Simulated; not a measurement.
# GaSi2HF at 2 levels of theory: results, times and hardware

GaSi2HF has 5 atoms, and is taken here with a charge of +1 and with spin multiplicity 3, which need not be its ground state. A run at the r²SCAN-D4/def2-SVP level (87 basis functions) needed 4.2 s, on 2 threads of an Arm Neoverse V2.

Neighbour distances: Ga–Si 2.81 to 2.85 Å, Si–Si 2.42 Å, Si–F 1.63 Å, Si–H 1.50 Å. Single points, computed with an electronic-structure code. Settings: unrestricted. Each one ran with 2 threads of an Arm Neoverse V2.
- r²SCAN-D4 (def2-SVP, 87 functions; no search from other starts): 4.2 s; energy −2603.36281 hartree
- HF (STO-3G, 42 functions): 9.3 s; energy −2570.53836 hartree

No cost ratio is given, since the runs differ in settings. ⟨S²⟩ of the unrestricted determinant reaches 2.48, against 2.00 for a pure spin state.

The r²SCAN-D4/def2-SVP run was launched with `dft run input.yaml --threads 2 --pin off --max-ram 4350MiB --events-out events.jsonl --progress --plain --runs-dir runs`.

Times are wall-clock times, each measured once on a host shared with other jobs, which makes it rough. The times of the program are those of a development build of December 2026. Unless noted, its times include a search for a lower state from other starts. Results belong to these settings; their convergence is not shown here.
